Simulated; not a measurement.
# Timings for SiHCl4F: PBE, CCSD(T) and more

SiHCl4F has 7 atoms, and is taken here as neutral and with spin multiplicity 1. A run at the CCSD(T)/def2-TZVPP level (255 basis functions) finished in 2.3 min, on 8 threads of an Arm Neoverse V1.

Neighbour distances: Si–Cl 2.03 to 2.39 Å, Si–F 1.80 Å, Cl–H 1.46 Å. The geometry comes from a search for a transition state. Single points, computed with an electronic-structure code. Each one ran with 8 threads of an Arm Neoverse V1.

| Method | Basis | Energy (hartree) | Correlation energy (hartree) | HOMO–LUMO gap (eV) | Wall time | Notes |
| --- | --- | --- | --- | --- | --- | --- |
| LDA | def2-TZVPP (255 functions) | −2223.30480 | – | – | 1.1 s |  |
| PBE-D4 | def2-TZVPP (255 functions) | −2230.03838 | – | – | 1.6 s |  |
| B97M-V | def2-TZVPP (255 functions) | −2230.42808 | – | – | 6.0 s |  |
| r²SCAN-D4 | def2-TZVPP (255 functions) | −2230.83833 | – | – | 3.7 s |  |
| HF | STO-3G (51 functions) | −2202.63415 | – | – | 0.15 s |  |
| B3LYP-D4 | def2-TZVPP (255 functions) | −2231.10083 | – | – | 2.7 s |  |
| PBE0-D4 | def2-TZVPP (255 functions) | −2230.20554 | – | 7.10 | 3.2 s |  |
| ωB97M-V | def2-TZVPP (255 functions) | −2230.89006 | – | – | 7.5 s |  |
| B2PLYP | def2-TZVPP (255 functions) | −2230.32150 | – | – | 4.4 s | 26 frozen orbitals |
| MP2 | def2-QZVPP (437 functions) | −2228.53919 | −1.28040 | – | 13 s | 26 frozen orbitals |
| RPA@PBE | def2-TZVPP (255 functions) | −2228.95753 | −1.84603 | – | 3.8 s | 26 frozen orbitals |
| CCSD(T) | def2-TZVPP (255 functions) | −2228.46548 | −1.27125 | – | 2.3 min | 26 frozen orbitals |

On like hardware and at like settings, B2PLYP/def2-TZVPP took about 2.8 times as long as PBE-D4/def2-TZVPP, RPA@PBE/def2-TZVPP about 2.3 times and CCSD(T)/def2-TZVPP about 84 times. No ratio to PBE-D4/def2-TZVPP is drawn for MP2/def2-QZVPP, since the runs differ in settings.

The CCSD(T)/def2-TZVPP run was launched with `dft run in.yaml --threads 8 --pin off --events-out ev --progress --plain --max-ram 19148MiB`.

Times are wall-clock times, each measured once on a host shared with other jobs, which makes it rough. The times of the program are those of a development build of December 2026. Unless noted, its times include a search for a lower state from other starts. The results hold for the settings shown, and need not be converged.
